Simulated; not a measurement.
The cost of calculations on CHBrSiSn

CHBrSiSn has 5 atoms, and is taken here as neutral and with spin multiplicity 1. A run at the CCSD(T)/def2-SVP level (95 basis functions) needed 17 s, on 1 thread of an Intel Xeon Platinum 8259CL (Cascade Lake). Every run below took under a minute.

Neighbour distances: Sn–Br 2.59 Å, Sn–C 2.25 Å, Si–C 1.69 Å, C–H 1.09 Å. Single points, run with an electronic-structure code. Settings: core potential. Hardware for each run: 1 thread of an Intel Xeon Platinum 8259CL (Cascade Lake).

Method   Basis                       Energy (hartree)  Correlation energy (hartree)  HOMO–LUMO gap (eV)  Dipole (D)  Wall time  Notes
PBE0     def2-TZVPD (202 functions)  −3116.20895       –                             4.12                3.06        17 s       also forces
MP2      def2-TZVPP (185 functions)  −3113.99808       −0.83580                      –                   –           14 s       19 frozen orbitals
CCSD(T)  def2-SVP (95 functions)     −3113.27144       −0.57824                      –                   –           17 s       19 frozen orbitals

No ratio to PBE0/def2-TZVPD is drawn for MP2/def2-TZVPP or CCSD(T)/def2-SVP, since the runs differ in settings.

Another geometry was used too. Neighbour distances: Sn–Br 2.57 Å, Sn–C 2.18 Å, Si–C 1.76 Å, C–H 1.09 Å. Single point, computed with an electronic-structure code. Settings: def2-SVP (95 functions); no search from other starts; core potential. r²SCAN-D4 took 2.9 s on 1 thread of an Intel Xeon Platinum 8259CL (Cascade Lake). Result: energy −3116.22490 hartree.

The CCSD(T)/def2-SVP run was launched with:
    dft run input.yaml --threads 1 --pin off --max-ram 2610MiB --events-out events.jsonl --progress --plain --runs-dir runs

Times are wall-clock times, each measured once on a shared host, where other jobs can slow it. The program was a development build of December 2026, and later builds may differ in speed. Unless noted, its times include a search for a lower state from other starts. The results hold for the settings shown, and need not be converged.
